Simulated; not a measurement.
# C2H6B at 2 levels of theory: results, times and hardware

C2H6B (SMILES C[B+]C) has 9 atoms, and is taken here with a charge of +1 and with spin multiplicity 3, which need not be its ground state. A run at the PBE0/def2-TZVPD level (165 basis functions) took 72 s, on 1 thread of an Arm Neoverse V2.

Neighbour distances: B–C 1.48 Å, C–H 1.12 Å. Single point, run with an electronic-structure code. Settings: def2-TZVPD (165 functions); unrestricted. PBE0 took 72 s on 1 thread of an Arm Neoverse V2. Result: energy −104.02155 hartree.

Another geometry was used too. Neighbour distances: B–C 1.47 Å, C–H 1.10 Å. Single point, computed with an electronic-structure code. Settings: def2-SVP (72 functions); unrestricted; no search from other starts. r²SCAN-D4 took 11 s on 1 thread of an Arm Neoverse V2. Result: energy −103.97229 hartree.

The PBE0/def2-TZVPD run was launched with `dft run input.yaml --threads 1 --pin off --max-ram 2610MiB --events-out events.jsonl --progress --plain --runs-dir runs`.

Each time is the wall time of a single run on a shared host, where other jobs can slow it. The times of the program are those of a development build of December 2026. Unless noted, its times include a search for a lower state from other starts. Results belong to these settings; their convergence is not shown here.
